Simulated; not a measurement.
The cost of calculations on LiTaF6

The system is a crystal of composition LiTaF6. A run at the r²SCAN level (8 atoms, 6×6×6 k mesh) finished in 10 s, on 4 threads of an Arm Neoverse V2, building on an earlier run. Every run below took under a minute.

Cell: 8 atoms, space group P312, edges of 5.132, 5.132 and 4.797 Å, angles of 90°, 90° and 120°, 13.67 Å³ per atom. Single points, run with an electronic-structure code. Settings: a 6×6×6 k mesh; no spin polarisation. Hardware for each run: 4 threads of an Arm Neoverse V2.

Method  Basis        Gap (eV)  Pressure (GPa)  Wall time  Notes
PBE     PAW, 420 eV  6.34      0.0             40 s       also forces, stress, bands on a path, DOS, Bader charges, populations and fields on a grid
r²SCAN  PAW, 500 eV  6.87      –               10 s       started from an earlier run; also analysis of states

No ratio is drawn from the two times, since the runs differ in settings.

The r²SCAN run was launched with:
    dft run input.yaml --threads 4 --pin off --max-ram 8192MiB --backend cpu --events-out ev --progress --plain --runs-dir out

Times are wall-clock times, each measured once on a shared host, where other jobs can slow it. The times of the program are those of a development build of December 2026. Gaps are read on the k mesh, which can miss the band edges. Results belong to these settings; their convergence is not shown here.
